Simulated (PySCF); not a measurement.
How long does B3LYP take for C4H11BS?

C4H11BS (SMILES C[BH-]1CC[S+]1C) has 17 atoms, and is taken here as neutral and with spin multiplicity 1. A TDDFT calculation at the B3LYP/def2-SVPD level (215 basis functions) finished in 58 s in PySCF, on 1 thread of an Arm Neoverse V1. Every run below took under a minute.

Neighbour distances include: C–S 1.82 to 1.84 Å, B–S 2.13 Å, C–C 1.52 Å, B–C 1.60 to 1.63 Å. TDDFT calculation with polarisability and fields on a grid, run with PySCF 2.14.0 (with in-house routines). Settings: def2-SVPD (215 functions); density fitting. B3LYP (8 singlets and 3 triplets) took 58 s on 1 thread of an Arm Neoverse V1. Result: lowest singlet excitation 5.91 eV, HOMO–LUMO gap 7.05 eV.

The geometry is the same as above. NMR calculation with field gradients and fields on a grid, run with PySCF 2.14.0 (with in-house routines). Settings: pcSseg-1 (164 functions); density fitting. PBE0 took 35 s on 1 thread of an Arm Neoverse V1. Result: mean C shielding 167.2 ppm, mean H shielding 29.88 ppm, HOMO–LUMO gap 7.78 eV.

Each time is the wall time of a single run on a host shared with other jobs, which makes it rough. The results hold for the settings shown, and need not be converged.
